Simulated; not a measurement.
# How long does CCSD(T) take for C4H6F2O?

C4H6F2O (SMILES CCC(F)C(=O)F) has 13 atoms, and is taken here as neutral and with spin multiplicity 1. A run at the CCSD(T)/def2-SVP level (128 basis functions) finished in 33 s, on 2 threads of an Intel Xeon at 2.7 GHz. Every run below took under a minute.

Neighbour distances: C–F 1.37 to 1.38 Å, C–O 1.19 Å, C–C 1.52 to 1.53 Å, C–H 1.11 Å. Single points, run with an electronic-structure code. Each run used 2 threads of an Intel Xeon at 2.7 GHz.

| Method | Basis | Energy (hartree) | Correlation energy (hartree) | Wall time | Notes |
| --- | --- | --- | --- | --- | --- |
| MP2 | def2-TZVPP (301 functions) | −430.28364 | −1.39449 | 12 s | 7 frozen orbitals |
| CCSD(T) | def2-SVP (128 functions) | −429.55208 | −1.17638 | 33 s | 7 frozen orbitals |

No ratio is drawn from the two times, since the runs differ in settings.

Another geometry was used too. Neighbour distances: C–F 1.35 to 1.37 Å, C–O 1.18 Å, C–C 1.51 to 1.54 Å, C–H 1.09 to 1.10 Å. Single point, run with an electronic-structure code. Settings: def2-SVP (128 functions); no search from other starts. r²SCAN-D4 took 2.6 s on 2 threads of an Intel Xeon at 2.7 GHz. Result: energy −430.41155 hartree.

The CCSD(T)/def2-SVP run was launched with `dft run input.yaml --threads 2 --pin off --max-ram 4350MiB --events-out events.jsonl --progress --plain --runs-dir runs`.

Times are wall-clock times, each measured once on a shared host, where other jobs can slow it. The program was a development build of December 2026, and later builds may differ in speed. Unless noted, its times include a search for a lower state from other starts. The results hold for the settings shown, and need not be converged.
